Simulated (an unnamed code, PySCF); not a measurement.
C3H9N at 11 levels of theory: results, times and hardware

C3H9N (SMILES CC(C)N) has 13 atoms, and is taken here as neutral and with spin multiplicity 3, which need not be its ground state. A run at the CCSD(T)/cc-pVDZ level (101 basis functions) needed 3.2 min in the unnamed code, on 1 thread of an Arm Neoverse V2.

Neighbour distances: C–N 1.46 Å, C–C 1.52 Å, N–H 1.01 Å, C–H 1.09 to 1.10 Å. Single points, run with the unnamed code. Settings: cc-pVDZ (101 functions); unrestricted. Each run used 1 thread of an Arm Neoverse V2.

Method   Energy (hartree)  Correlation energy (hartree)  Wall time  Notes
PBE      −174.01618        –                             16 s
revPBE   −174.20299        –                             15 s
r²SCAN   −174.15020        –                             30 s
HF       −173.07143        –                             6.6 s
B3LYP    −174.25740        –                             23 s
HSE06    −174.03311        –                             24 s
PBE0     −174.04322        –                             24 s
B2PLYP   −174.04129        –                             22 s       4 frozen orbitals
MP2      −173.65953        −0.58809                      6.3 s      4 frozen orbitals
RPA@PBE  −174.04359        −1.02518                      30 s       4 frozen orbitals
CCSD(T)  −173.74081        −0.66938                      3.2 min    4 frozen orbitals

No ratio to PBE is drawn for the higher levels, because of different settings or searches for a lower state. MP2 gives 88 % of the correlation energy of CCSD(T).

Another geometry was used too. Neighbour distances: C–N 1.46 Å, C–C 1.53 Å, N–H 1.01 Å, C–H 1.09 to 1.11 Å. Single points, run with PySCF 2.14.0. Settings: cc-pVDZ (101 functions); unrestricted. Each one ran with 1 thread of an Intel Xeon Platinum 8488C (Sapphire Rapids).

Method  Energy (hartree)  Dipole (D)  Notes
PBE     −174.01613        1.28
r²SCAN  −174.15050        1.85
PBE0    −174.04345        1.79
B2PLYP  −174.04164        –           4 frozen orbitals

The CCSD(T) run was launched with:
    dft run input.yaml --threads 1 --pin off --max-ram 3480MiB --events-out events.jsonl --progress --plain --runs-dir runs

Each time is the wall time of a single run on a host shared with other jobs, which makes it rough. The unnamed code was a development build of December 2026, and later builds may differ in speed. Unless noted, its times include a search for a lower state from other starts. The results hold for the settings shown, and need not be converged.
